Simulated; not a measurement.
# What PBE and CCSD(T) cost for C2H3Si

C2H3Si has 6 atoms, and is taken here with a charge of +1 and with spin multiplicity 1. A run at the CCSD(T)/def2-TZVPP level (146 basis functions) finished in 14 s, on 2 threads of an Arm Neoverse V1. Every run below took under a minute.

Neighbour distances: Si–C 1.75 Å, C–C 1.27 Å, Si–H 1.47 Å, H–H 0.77 Å. No bond of normal length joins C2HSi and H2, which come within 2.06 Å. Single points, computed with an electronic-structure code. Settings: def2-TZVPP (146 functions). Each one ran with 2 threads of an Arm Neoverse V1.

| Method | Energy (hartree) | Correlation energy (hartree) | HOMO–LUMO gap (eV) | Wall time | Notes |
| --- | --- | --- | --- | --- | --- |
| PBE-D4 | −366.74839 | – | – | 1.1 s |  |
| r²SCAN-D4 | −366.91938 | – | – | 2.7 s |  |
| B3LYP-D4 | −367.02315 | – | – | 2.2 s |  |
| PBE0-D4 | −366.77224 | – | 4.38 | 1.7 s |  |
| ωB97M-V | −366.94570 | – | – | 6.5 s |  |
| CCSD(T) | −366.37929 | −0.46003 | – | 14 s | 7 frozen orbitals |

With matching settings and hardware, r²SCAN-D4 took about 2.4 times as long as PBE-D4, ωB97M-V about 5.9 times and CCSD(T) about 12 times.

The CCSD(T) run was launched with `dft run in.yaml --threads 2 --pin off --events-out ev --progress --plain --max-ram 4352MiB`.

Each time is the wall time of a single run on a shared host, where other jobs can slow it. The program was a development build of December 2026, and later builds may differ in speed. Unless noted, its times include a search for a lower state from other starts. Results belong to these settings; their convergence is not shown here.
